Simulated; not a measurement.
# What PBE and CCSD(T) cost for Br2Cl

Br2Cl (SMILES BrBr.[Cl-]) has 3 atoms, and is taken here with a charge of −1 and with spin multiplicity 1. A run at the CCSD(T)/def2-TZVPPD level (165 basis functions) took 16 s, on 4 threads of an Arm Neoverse N1. Every run below took under a minute.

Neighbour distances: Br–Br 2.56 Å. No bond of normal length joins Cl and Br2, which come within 4.84 Å. Single points, computed with an electronic-structure code. Settings: def2-TZVPPD (165 functions). Hardware for each run: 4 threads of an Arm Neoverse N1.

| Method | Energy (hartree) | Correlation energy (hartree) | HOMO–LUMO gap (eV) | Wall time | Notes |
| --- | --- | --- | --- | --- | --- |
| PBE-D4 | −5607.64928 | – | – | 11 s |  |
| r²SCAN-D4 | −5608.53674 | – | – | 24 s |  |
| B3LYP-D4 | −5608.67564 | – | – | 20 s |  |
| PBE0-D4 | −5607.84119 | – | 0.92 | 22 s |  |
| ωB97M-V | −5608.26658 | – | – | 11 s |  |
| CCSD(T) | −5605.19144 | −0.81631 | – | 16 s | 23 frozen orbitals |

On like hardware and at like settings, r²SCAN-D4 took about 2.3 times as long as PBE-D4, ωB97M-V about as long and CCSD(T) about 1.5 times.

The CCSD(T) run was launched with `dft run in.yaml --threads 4 --pin off --events-out ev --progress --plain --max-ram 9574MiB`.

Each time is the wall time of a single run on a host shared with other jobs, which makes it rough. The program was a development build of December 2026, and later builds may differ in speed. Unless noted, its times include a search for a lower state from other starts. Results belong to these settings; their convergence is not shown here.
